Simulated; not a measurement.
# Timings for C2H7Si2: B2PLYP and PBE-QIDH

C2H7Si2 has 11 atoms, and is taken here with a charge of −1 and with spin multiplicity 1. A run at the PBE-QIDH/cc-pVTZ-DK level (226 basis functions) needed 39 s, on 4 threads of an Intel Xeon Platinum 8175M (Skylake). Every run below took under a minute.

Neighbour distances include: Si–Si 2.33 Å, Si–C 1.86 Å, C–C 1.33 Å, Si–H 1.49 Å. Single point with forces, computed with an electronic-structure code. Settings: def2-TZVPD (223 functions). B2PLYP (12 frozen orbitals) took 39 s on 4 threads of an Intel Xeon Platinum 8175M (Skylake). Result: energy −659.08425 hartree.

Another geometry was used too. Neighbour distances include: Si–Si 2.33 Å, Si–C 1.83 Å, C–C 1.35 Å, Si–H 1.41 to 1.52 Å. The geometry need not be a minimum. Single point with forces, computed with an electronic-structure code. Settings: cc-pVTZ-DK (226 functions). PBE-QIDH (12 frozen orbitals) took 39 s on 4 threads of an Intel Xeon Platinum 8175M (Skylake). Result: energy −660.10949 hartree.

The PBE-QIDH/cc-pVTZ-DK run was launched with `dft run in.yaml --threads 4 --pin off --events-out ev --progress --plain --max-ram 10444MiB`.

Each time is the wall time of a single run on a host shared with other jobs, which makes it rough. The times of the program are those of a development build of December 2026. Unless noted, its times include a search for a lower state from other starts. Results belong to these settings; their convergence is not shown here.
